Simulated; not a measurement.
# CoF2: results and run times by method

CoF2 has 3 atoms, and is taken here as neutral and with spin multiplicity 2. A run at the RPA@PBE/def2-TZVP level (107 basis functions) finished in 4.2 s, on 4 threads of an Arm Neoverse V2, building on an earlier run. Every run below took under a minute.

Neighbour distances: Co–F 1.72 Å. Single points, computed with an electronic-structure code. Settings: def2-TZVP (107 functions); unrestricted; started from an earlier run. Each run used 4 threads of an Arm Neoverse V2.

| Method | Energy (hartree) | Correlation energy (hartree) | Wall time | Notes |
| --- | --- | --- | --- | --- |
| LDA | −1578.76194 | – | 2.7 s | no search from other starts |
| PBE-D4 | −1582.17202 | – | 6.0 s | no search from other starts; also forces |
| B97M-V | −1582.21255 | – | 13 s | no search from other starts |
| r²SCAN-D4 | −1582.49972 | – | 29 s | no search from other starts |
| HF | −1580.39418 | – | 3.2 s | no search from other starts |
| CAM-B3LYP-D4 | −1582.62996 | – | 9.5 s | no search from other starts |
| PBE0-D4 | −1582.16293 | – | 44 s |  |
| B2PLYP | −1582.26148 | – | 6.5 s | 7 frozen orbitals; no search from other starts |
| MP2 | −1581.38339 | −0.98920 | 1.7 s | 7 frozen orbitals; no search from other starts |
| RPA@PBE | −1581.76647 | −1.52823 | 4.2 s | 7 frozen orbitals; no search from other starts |

No ratio to PBE-D4 is drawn for the higher levels, since the runs differ in settings. ⟨S²⟩ of the unrestricted determinant reaches 1.76, against 0.75 for a pure spin state.

The RPA@PBE run was launched with `dft run in.yaml --threads 4 --pin off --events-out ev --progress --plain --max-ram 3916MiB`.

Each time is the wall time of a single run on a shared host, where other jobs can slow it. The program was a development build of December 2026, and later builds may differ in speed. Unless noted, its times include a search for a lower state from other starts. The results hold for the settings shown, and need not be converged.
